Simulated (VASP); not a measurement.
# W2Si: results and run times by method

The system is a crystal of composition W2Si. A run at the r²SCAN level (9 atoms, 6×6×10 k mesh) needed 16 min in VASP, with 1 MPI rank on an AMD EPYC (Zen 5).

Cell: 9 atoms, space group P-62m, edges of 6.993, 6.993 and 3.153 Å, angles of 90°, 90° and 120°, 14.84 Å³ per atom. Single points with forces and stress, run with VASP 6.6.1. Settings: a 6×6×10 k mesh; no spin polarisation.
- PBE (plane waves to 500 eV with PAW (Si, W_sv)): 4.1 min with 1 MPI rank on an Intel Xeon; no gap, pressure 0.3 GPa, largest force 0.000 eV/Å
- r²SCAN (plane waves to 550 eV with PAW (Si, W_sv); also fields on a grid): 16 min with 1 MPI rank on an AMD EPYC (Zen 5); no gap, pressure −4.2 GPa, largest force 0.050 eV/Å

No cost ratio is given, since the runs differ in hardware and settings. The time of r²SCAN includes a first step with PBE, which took 4.2 min.

Each step of the r²SCAN run was launched with `mpirun -np 1 vasp_std > vasp.out`.

Times are wall-clock times, each measured once on a shared host, where other jobs can slow it. Results belong to these settings; their convergence is not shown here.
